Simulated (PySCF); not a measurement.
Timings for C5H6F4: CAM-B3LYP and PBE0

C5H6F4 (SMILES C=C(CF)CC(F)(F)F) has 15 atoms, and is taken here as neutral and with spin multiplicity 1. A TDDFT calculation at the PBE0/def2-SVPD level (240 basis functions) finished in 37 s in PySCF, on 1 thread of an Arm Neoverse V2. Every run below took under five minutes.

Neighbour distances: C–F 1.34 to 1.38 Å, C–C 1.32 to 1.52 Å, C–H 1.08 to 1.10 Å. TDDFT calculation with polarisability, computed with PySCF 2.14.0 (with in-house routines). Settings: def2-SVPD (240 functions); density fitting. PBE0 (6 singlets and 2 triplets) took 37 s on 1 thread of an Arm Neoverse V2. Result: lowest singlet excitation 7.18 eV, HOMO–LUMO gap 7.59 eV.

Another geometry was used too. Neighbour distances: C–F 1.34 to 1.38 Å, C–C 1.34 to 1.51 Å, C–H 1.09 to 1.10 Å. TDDFT calculation with polarisability, run with PySCF 2.14.0 (with in-house routines). Settings: def2-SVPD (240 functions); density fitting; continuum solvent, water. CAM-B3LYP (6 singlets) took 60 s on 1 thread of an Intel Xeon Platinum 8259CL (Cascade Lake). Result: lowest singlet excitation 7.03 eV, HOMO–LUMO gap 9.95 eV.

Times are wall-clock times, each measured once on a shared host, where other jobs can slow it. The results hold for the settings shown, and need not be converged.
